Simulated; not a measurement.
# CH3ClFNbO: results and run times by method

CH3ClFNbO (SMILES [CH3][Nb](=[O])([F])[Cl]) has 8 atoms, and is taken here as neutral and with spin multiplicity 1. A run at the CCSD(T)/def2-TZVPP level (233 basis functions) finished in 3.9 min, on 4 threads of an Arm Neoverse V2. Every run below took under five minutes.

Neighbour distances include: Nb–Cl 2.29 Å, Nb–F 1.86 Å, Nb–O 1.68 Å, Nb–C 2.13 Å. Single points, run with an electronic-structure code. Settings: core potential. Hardware for each run: 4 threads of an Arm Neoverse V2.

| Method | Basis | Energy (hartree) | Correlation energy (hartree) | HOMO–LUMO gap (eV) | Dipole (D) | Wall time | Notes |
| --- | --- | --- | --- | --- | --- | --- | --- |
| LDA | def2-TZVPP (233 functions) | −729.35295 | – | 4.07 | – | 1.3 s |  |
| revPBE-D4 | def2-TZVPP (233 functions) | −732.40783 | – | 4.17 | – | 2.2 s |  |
| B97M-V | def2-TZVPP (233 functions) | −732.32044 | – | 4.70 | – | 11 s |  |
| r²SCAN-D4 | def2-TZVPP (233 functions) | −732.39562 | – | 4.57 | 2.17 | 5.5 s | also forces |
| CAM-B3LYP-D4 | def2-TZVPP (233 functions) | −732.38549 | – | 8.89 | – | 3.4 s |  |
| HSE06-D4 | def2-TZVPP (233 functions) | −732.07855 | – | 5.59 | – | 3.3 s |  |
| PBE0-D4 | def2-TZVPP (233 functions) | −732.09693 | – | 6.38 | – | 3.2 s |  |
| B2PLYP | def2-TZVPP (233 functions) | −732.13997 | – | – | – | 5.5 s | 8 frozen orbitals |
| MP2 | def2-QZVPP (412 functions) | −731.56043 | −1.45492 | – | – | 15 s | 8 frozen orbitals |
| RPA@PBE | def2-TZVPP (233 functions) | −731.98897 | −1.99706 | – | – | 7.5 s | 8 frozen orbitals |
| CCSD(T) | def2-TZVPP (233 functions) | −731.46700 | −1.38867 | – | – | 3.9 min | 8 frozen orbitals |

At the same numerical settings on the same kind of machine, B2PLYP/def2-TZVPP took about 4.2 times as long as LDA/def2-TZVPP, RPA@PBE/def2-TZVPP about 5.8 times and CCSD(T)/def2-TZVPP about 180 times. No ratio to LDA/def2-TZVPP is drawn for r²SCAN-D4/def2-TZVPP or MP2/def2-QZVPP, since the runs differ in settings.

The CCSD(T)/def2-TZVPP run was launched with `dft run in.yaml --threads 4 --pin off --events-out ev --progress --plain --max-ram 10444MiB`.

Each time is the wall time of a single run on a host shared with other jobs, which makes it rough. The times of the program are those of a development build of December 2026. Unless noted, its times include a search for a lower state from other starts. Results belong to these settings; their convergence is not shown here.
